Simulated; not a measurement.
# How long does CCSD(T) take for CH7NOSi?

CH7NOSi has 11 atoms, and is taken here as neutral and with spin multiplicity 1. A run at the CCSD(T)/def2-TZVPP level (233 basis functions) took 77 s, on 4 threads of an Arm Neoverse V1. Every run below took under five minutes.

Neighbour distances include: Si–O 1.58 Å, Si–N 1.88 Å, Si–C 1.86 Å, Si–H 1.49 Å. The geometry comes from a search for a transition state. Single points, computed with an electronic-structure code. Each one ran with 4 threads of an Arm Neoverse V1.

| Method | Basis | Energy (hartree) | Correlation energy (hartree) | HOMO–LUMO gap (eV) | Wall time | Notes |
| --- | --- | --- | --- | --- | --- | --- |
| LDA | def2-TZVPP (233 functions) | −459.36351 | – | – | 1.0 s |  |
| PBE-D4 | def2-TZVPP (233 functions) | −461.55870 | – | – | 1.6 s |  |
| B97M-V | def2-TZVPP (233 functions) | −461.79869 | – | – | 6.0 s |  |
| r²SCAN-D4 | def2-TZVPP (233 functions) | −461.79108 | – | – | 3.0 s |  |
| HF | STO-3G (31 functions) | −454.57725 | – | – | 0.10 s |  |
| B3LYP-D4 | def2-TZVPP (233 functions) | −461.94540 | – | – | 1.8 s |  |
| PBE0-D4 | def2-TZVPP (233 functions) | −461.59402 | – | 7.64 | 2.0 s |  |
| ωB97M-V | def2-TZVPP (233 functions) | −461.81023 | – | – | 6.5 s |  |
| B2PLYP | def2-TZVPP (233 functions) | −461.65419 | – | – | 4.1 s | 8 frozen orbitals |
| MP2 | def2-QZVPP (451 functions) | −461.14955 | −0.84064 | – | 15 s | 8 frozen orbitals |
| RPA@PBE | def2-TZVPP (233 functions) | −461.51306 | −1.27381 | – | 4.7 s | 8 frozen orbitals |
| CCSD(T) | def2-TZVPP (233 functions) | −461.13634 | −0.84534 | – | 77 s | 8 frozen orbitals |

At the same numerical settings on the same kind of machine, B2PLYP/def2-TZVPP took about 2.6 times as long as PBE-D4/def2-TZVPP, RPA@PBE/def2-TZVPP about 3.0 times and CCSD(T)/def2-TZVPP about 49 times. No ratio to PBE-D4/def2-TZVPP is drawn for MP2/def2-QZVPP, since the runs differ in settings.

The CCSD(T)/def2-TZVPP run was launched with `dft run in.yaml --threads 4 --pin off --events-out ev --progress --plain --max-ram 9574MiB`.

Each time is the wall time of a single run on a shared host, where other jobs can slow it. The times of the program are those of a development build of December 2026. Unless noted, its times include a search for a lower state from other starts. The results hold for the settings shown, and need not be converged.
